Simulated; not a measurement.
# What HF and r²SCAN cost for C2H8Si2

C2H8Si2 (SMILES C[CH][SiH+][SiH3]) has 12 atoms, and is taken here with a charge of +1 and with spin multiplicity 2. A run at the r²SCAN-D4/def2-SVP level (104 basis functions) finished in 3.3 s, on 2 threads of an Arm Neoverse V1. Every run below took under ten seconds.

Neighbour distances include: Si–Si 2.36 Å, Si–C 1.85 Å, C–C 1.47 Å, Si–H 1.46 to 1.47 Å. Single points, run with an electronic-structure code. Settings: unrestricted. Each one ran with 2 threads of an Arm Neoverse V1.

| Method | Basis | Energy (hartree) | Wall time | Notes |
| --- | --- | --- | --- | --- |
| r²SCAN-D4 | def2-SVP (104 functions) | −659.31597 | 3.3 s | no search from other starts |
| HF | STO-3G (36 functions) | −650.46115 | 0.18 s |  |

No ratio is drawn from the two times, since the runs differ in settings.

The r²SCAN-D4/def2-SVP run was launched with `dft run input.yaml --threads 2 --pin off --max-ram 4350MiB --events-out events.jsonl --progress --plain --runs-dir runs`.

Each time is the wall time of a single run on a shared host, where other jobs can slow it. The program was a development build of December 2026, and later builds may differ in speed. Unless noted, its times include a search for a lower state from other starts. The results hold for the settings shown, and need not be converged.
